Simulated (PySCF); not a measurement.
# What B97-D and BHandHLYP cost for C4H6F2O

C4H6F2O (SMILES COC(=CF)CF) has 13 atoms, and is taken here as neutral and with spin multiplicity 1. An NMR calculation at the BHandHLYP/pcSseg-1 level (149 basis functions) finished in 11 s in PySCF, on 1 thread of an Arm Neoverse V2. Every run below took under a minute.

Neighbour distances: C–F 1.34 to 1.36 Å, C–O 1.34 to 1.41 Å, C–C 1.34 to 1.50 Å, C–H 1.09 to 1.10 Å. NMR calculations, computed with PySCF 2.14.0 (with in-house routines). Settings: pcSseg-1 (149 functions); density fitting. Each run used 1 thread of an Arm Neoverse V2.

| Method | Mean C shielding (ppm) | Mean H shielding (ppm) | HOMO–LUMO gap (eV) | Wall time |
| --- | --- | --- | --- | --- |
| B97-D | 76.8 | 26.73 | 5.25 | 17 s |
| OPBE | 85.3 | 26.59 | 5.25 | 17 s |
| BHandHLYP | 80.5 | 26.89 | 9.75 | 11 s |
| LC-ωPBE | 83.2 | 26.76 | 12.44 | 20 s |
| mPW1PW91 | 79.8 | 26.72 | 7.48 | 11 s |

At the same numerical settings on the same kind of machine, mPW1PW91 took about 0.68 times as long as B97-D. A ratio under one can come from fewer iterations or a quieter host.

Each time is the wall time of a single run on a host shared with other jobs, which makes it rough. The results hold for the settings shown, and need not be converged.
